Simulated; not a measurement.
# How long does HSE06 take for MgHfO3?

The system is a crystal of composition MgHfO3. A run at the HSE06 level (10 atoms, 4×4×4 k mesh) finished in 80 s, on one NVIDIA H100 GPU and 2 threads of an AMD EPYC 7R13 (Zen 3). Every run below took under five minutes.

Cell: 10 atoms, space group R-3, edges of 5.615 Å, angles of 56.4°, 11.46 Å³ per atom. Single points with forces, stress and bands on a path, computed with an electronic-structure code. Settings: no spin polarisation.
- PBE (plane waves to 420 eV with PAW; 6×6×6 mesh): 11 s on 2 threads of an AMD EPYC 7R13 (Zen 3); gap 5.10 eV, pressure 5.0 GPa, largest force 0.152 eV/Å
- r²SCAN (plane waves to 500 eV with PAW; 6×6×6 mesh; also fields on a grid): 14 s on 2 threads of an AMD EPYC 7R13 (Zen 3); gap 5.64 eV, pressure 0.0 GPa, largest force 0.001 eV/Å
- HSE06 (plane waves to 420 eV with PAW; 4×4×4 mesh): 80 s on one NVIDIA H100 GPU and 2 threads of an AMD EPYC 7R13 (Zen 3); gap 6.79 eV, pressure 0.1 GPa, largest force 0.079 eV/Å
- PBE0 (plane waves to 420 eV with PAW; 4×4×4 mesh): 59 s on one NVIDIA H100 GPU and 2 threads of an AMD EPYC 7R13 (Zen 3); gap 7.55 eV, pressure 0.2 GPa, largest force 0.069 eV/Å

No ratio to PBE is drawn for r²SCAN, HSE06 or PBE0, since the runs differ in hardware or settings.

Starting cell: 10 atoms, space group R-3, edges of 5.674 Å, angles of 56.2°, 11.79 Å³ per atom. Relaxation of cell and atoms, computed with an electronic-structure code. Further output: fields on a grid. Settings: plane waves to 500 eV with PAW; a 6×6×6 k mesh; no spin polarisation. r²SCAN took 84 s on 2 threads of an AMD EPYC 7R13 (Zen 3). Result: relaxed volume 11.46 Å³/atom, gap 5.64 eV.

The r²SCAN (relaxation) run was launched with `dft run input.yaml --threads 2 --pin off --max-ram 20275MiB --backend cpu --events-out ev --progress --plain --runs-dir out`.

Each time is the wall time of a single run on a shared host, where other jobs can slow it. Other jobs may have used the GPU too. The times of the program are those of a development build of December 2026. Gaps are read on the k mesh, which can miss the band edges. The results hold for the settings shown, and need not be converged.
